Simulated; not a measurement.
# AlSiH4 at 12 levels of theory: results, times and hardware

AlSiH4 has 6 atoms, and is taken here as neutral and with spin multiplicity 2. A run at the CCSDT(Q)/cc-pVDZ level (56 basis functions) took 31 s, on 1 thread of an AMD EPYC 9B14. Every run below took under a minute.

Neighbour distances: Al–Si 2.44 Å, Si–H 1.49 Å, Al–H 1.59 Å. Single points, computed with an electronic-structure code. Each one ran with 1 thread of an AMD EPYC 9B14.

| Method | Basis | Energy (hartree) | Correlation energy (hartree) | Dipole (D) | Wall time | Notes |
| --- | --- | --- | --- | --- | --- | --- |
| PBE | cc-pVDZ (56 functions) | −533.94428 | – | – | 2.4 s | unrestricted |
| r²SCAN | cc-pVDZ (56 functions) | −534.18722 | – | 0.34 | 2.9 s | unrestricted; also forces |
| HF | cc-pVDZ (56 functions) | −533.11926 | – | – | 0.42 s | unrestricted |
| B3LYP | cc-pVDZ (56 functions) | −534.29046 | – | – | 1.6 s | unrestricted |
| CAM-B3LYP | cc-pVDZ (56 functions) | −534.24527 | – | – | 1.7 s | unrestricted |
| HSE06 | cc-pVDZ (56 functions) | −533.99140 | – | – | 1.8 s | unrestricted |
| B2PLYP | cc-pVDZ (56 functions) | −533.98769 | – | – | 1.7 s | 10 frozen orbitals; unrestricted |
| MP2 | 6-31G (34 functions) | −533.11151 | −0.08008 | – | 0.27 s | 10 frozen orbitals; restricted open-shell; density fitting; also forces |
| RPA@PBE | cc-pVDZ (56 functions) | −533.43998 | −0.34167 | – | 3.2 s | 10 frozen orbitals; unrestricted |
| SC-NEVPT2(9,9) | cc-pVDZ (56 functions) | −533.27026 | – | – | 6.0 s | frozen core; restricted open-shell |
| CCSD(T) | cc-pVDZ (56 functions) | −533.31787 | −0.19862 | – | 4.1 s | 10 frozen orbitals; unrestricted; also forces |
| CCSDT(Q) | cc-pVDZ (56 functions) | −533.31913 | −0.19988 | – | 31 s | 10 frozen orbitals; unrestricted |

No ratio to PBE/cc-pVDZ is drawn for the higher levels, because of different settings or searches for a lower state. CCSDT(Q)/cc-pVDZ lies 1.26 millihartree below CCSD(T)/cc-pVDZ.

The CCSDT(Q)/cc-pVDZ run was launched with `dft run in.yaml --threads 1 --pin off --events-out ev --progress --plain --max-ram 2393MiB`.

Each time is the wall time of a single run on a host shared with other jobs, which makes it rough. The program was a development build of December 2026, and later builds may differ in speed. Unless noted, its times include a search for a lower state from other starts. Results belong to these settings; their convergence is not shown here.
